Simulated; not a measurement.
B32P32O at 2 levels of theory: results, times and hardware

The system is a supercell of composition B32P32O with a charge of −1 per cell. A run at the HSE06 level (65 atoms, 1×1×1 shifted k mesh) finished in 69 s, on one NVIDIA H100 GPU and 2 threads of an AMD EPYC 7R13 (Zen 3).

Cell: 65 atoms, edges of 9.040 Å, angles of 90°, 11.37 Å³ per atom. Single point with forces, populations and analysis of states, computed with an electronic-structure code. Settings: plane waves to 420 eV with PAW; a 1×1×1 shifted k mesh; spin-polarised; symmetry off. HSE06 took 69 s on one NVIDIA H100 GPU and 2 threads of an AMD EPYC 7R13 (Zen 3). Result: gap 0.42 eV, largest force 0.610 eV/Å, net moment 1.00 μB.

At one k point in this cell, the results of HSE06 may be off. The forces show that the atoms are well away from equilibrium.

Starting cell: 65 atoms, edges of 9.040 Å, angles of 90°, 11.37 Å³ per atom. Its atoms' positions may differ from those above. Relaxation of the atoms, run with an electronic-structure code. Further output: populations and fields on a grid. Settings: plane waves to 420 eV with PAW; a 1×1×1 shifted k mesh; spin-polarised; symmetry off. PBEsol took 42 s on one NVIDIA H100 GPU and 2 threads of an AMD EPYC 7R13 (Zen 3). Result: gap 0.09 eV, net moment 0.98 μB.

The HSE06 run was launched with:
    dft run in.yaml --threads 2 --pin off --max-ram 30400MiB --runs-dir r --events-out ev --progress --plain --backend cuda --devices 0, --max-vram 18GiB

Times are wall-clock times, each measured once on a shared host, where other jobs can slow it. Other jobs may have used the GPU too. The program was a development build of December 2026, and later builds may differ in speed. With spin, its times can include a search for a lower state. Gaps lie between the cell's highest filled and lowest empty level on the k mesh. Results belong to these settings; their convergence is not shown here.
